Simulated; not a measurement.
# How long does CCSD(T) take for C5H8FNS?

C5H8FNS (SMILES CC(F)SCCC#N) has 16 atoms, and is taken here as neutral and with spin multiplicity 1. A run at the CCSD(T)/def2-SVP level (156 basis functions) needed 56 s, on 4 threads of an Arm Neoverse V1.

Neighbour distances include: C–S 1.81 to 1.82 Å, C–F 1.39 Å, C–N 1.16 Å, C–C 1.46 to 1.54 Å. Single points, computed with an electronic-structure code. Each run used 4 threads of an Arm Neoverse V1.

| Method | Basis | Energy (hartree) | Correlation energy (hartree) | Wall time | Notes |
| --- | --- | --- | --- | --- | --- |
| MP2 | def2-TZVPP (371 functions) | −747.00237 | −1.44754 | 13 s | 12 frozen orbitals |
| CCSD(T) | def2-SVP (156 functions) | −746.27347 | −1.26382 | 56 s | 12 frozen orbitals |

No cost ratio is given, since the runs differ in settings.

Another geometry was used too. Neighbour distances include: C–S 1.82 to 1.83 Å, C–F 1.38 Å, C–N 1.14 Å, C–C 1.44 to 1.53 Å. Single point, computed with an electronic-structure code. Settings: def2-SVP (156 functions); no search from other starts. r²SCAN-D4 took 2.1 s on 4 threads of an Arm Neoverse V1. Result: energy −747.50790 hartree.

The CCSD(T)/def2-SVP run was launched with `dft run input.yaml --threads 4 --pin off --max-ram 7830MiB --events-out events.jsonl --progress --plain --runs-dir runs`.

Times are wall-clock times, each measured once on a host shared with other jobs, which makes it rough. The program was a development build of December 2026, and later builds may differ in speed. Unless noted, its times include a search for a lower state from other starts. Results belong to these settings; their convergence is not shown here.
